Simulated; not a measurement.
Timings for Sc2Cu2Ge4O13: PBE, r²SCAN and more

The system is a periodic cell of composition Sc2Cu2Ge4O13. A run at the r²SCAN level (42 atoms, 5×3×2 k mesh) finished in 2.1 min, on 4 threads of an Intel Xeon 6975P-C (Granite Rapids). Every run below took under five minutes.

Cell: 42 atoms, space group P2_1/m, edges of 4.981, 8.872 and 12.440 Å, angles of 90°, 96.1° and 90°, 13.02 Å³ per atom. Single points with forces, stress, populations and field gradients, computed with an electronic-structure code. Settings: a 5×3×2 k mesh; spin-polarised. Each run used 4 threads of an Intel Xeon 6975P-C (Granite Rapids).

Method  Basis        Gap (eV)  Pressure (GPa)  Largest force (eV/Å)  Net moment (μB)  Wall time  Notes
LDA     PAW, 420 eV  0.16      −9.4            0.620                 3.99             82 s       also fields on a grid
PBE     PAW, 420 eV  1.00      0.4             0.310                 0.00             1.9 min
r²SCAN  PAW, 500 eV  1.37      −5.4            0.529                 4.00             2.1 min

No ratio to PBE is drawn for r²SCAN, since the runs differ in settings.

The r²SCAN run was launched with:
    dft run input.yaml --threads 4 --pin off --max-ram 8192MiB --backend cpu --events-out ev --progress --plain --runs-dir out

Each time is the wall time of a single run on a shared host, where other jobs can slow it. The times of the program are those of a development build of December 2026. With spin, its times can include a search for a lower state. Gaps are read on the k mesh, which can miss the band edges. Results belong to these settings; their convergence is not shown here.
